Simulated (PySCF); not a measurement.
The cost of calculations on C3H4N3O

C3H4N3O (SMILES COc1c[n-]nn1) has 11 atoms, and is taken here with a charge of −1 and with spin multiplicity 1. A TDDFT calculation at the B3LYP/def2-SVPD level (175 basis functions) finished in 19 s in PySCF, on 1 thread of an Arm Neoverse V1. Every run below took under a minute.

Neighbour distances include: C–O 1.39 to 1.40 Å, N–N 1.31 to 1.33 Å, C–N 1.34 Å, C–C 1.39 Å. TDDFT calculation with polarisability, computed with PySCF 2.14.0 (with in-house routines). Settings: def2-SVPD (175 functions); density fitting. B3LYP (8 singlets and 3 triplets) took 19 s on 1 thread of an Arm Neoverse V1. Result: lowest singlet excitation 4.10 eV, HOMO–LUMO gap 4.79 eV.

The geometry is the same as above. NMR calculation with field gradients, computed with PySCF 2.14.0 (with in-house routines). Settings: pcSseg-1 (139 functions); density fitting. PBE0 took 20 s on 1 thread of an Arm Neoverse N1. Result: mean C shielding 73.5 ppm, mean H shielding 27.05 ppm, HOMO–LUMO gap 6.43 eV.

Times are wall-clock times, each measured once on a host shared with other jobs, which makes it rough. The results hold for the settings shown, and need not be converged.
